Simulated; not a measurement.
# The cost of calculations on CH6LiNSi

CH6LiNSi has 10 atoms, and is taken here as neutral and with spin multiplicity 1. A run at the CCSD(T)/def2-TZVPP level (207 basis functions) took 65 s, on 2 threads of an Arm Neoverse V1. Every run below took under five minutes.

Neighbour distances include: Si–N 1.67 Å, Li–Si 2.41 Å, Li–N 1.79 Å, Si–H 1.53 Å. No bond of normal length joins LiSiNH2 and CH4, which come within 2.93 Å. Single points, run with an electronic-structure code. Settings: def2-TZVPP (207 functions). Hardware for each run: 2 threads of an Arm Neoverse V1.

| Method | Energy (hartree) | Correlation energy (hartree) | HOMO–LUMO gap (eV) | Wall time | Notes |
| --- | --- | --- | --- | --- | --- |
| PBE-D4 | −393.23455 | – | – | 2.1 s |  |
| r²SCAN-D4 | −393.44059 | – | – | 4.7 s |  |
| B3LYP-D4 | −393.58095 | – | – | 2.8 s |  |
| PBE0-D4 | −393.27385 | – | 4.65 | 3.0 s |  |
| ωB97M-V | −393.44936 | – | – | 10 s |  |
| CCSD(T) | −392.87201 | −0.63427 | – | 65 s | 7 frozen orbitals |

On like hardware and at like settings, r²SCAN-D4 took about 2.2 times as long as PBE-D4, ωB97M-V about 4.7 times and CCSD(T) about 30 times.

The CCSD(T) run was launched with `dft run in.yaml --threads 2 --pin off --events-out ev --progress --plain --max-ram 4352MiB`.

Times are wall-clock times, each measured once on a shared host, where other jobs can slow it. The program was a development build of December 2026, and later builds may differ in speed. Unless noted, its times include a search for a lower state from other starts. The results hold for the settings shown, and need not be converged.
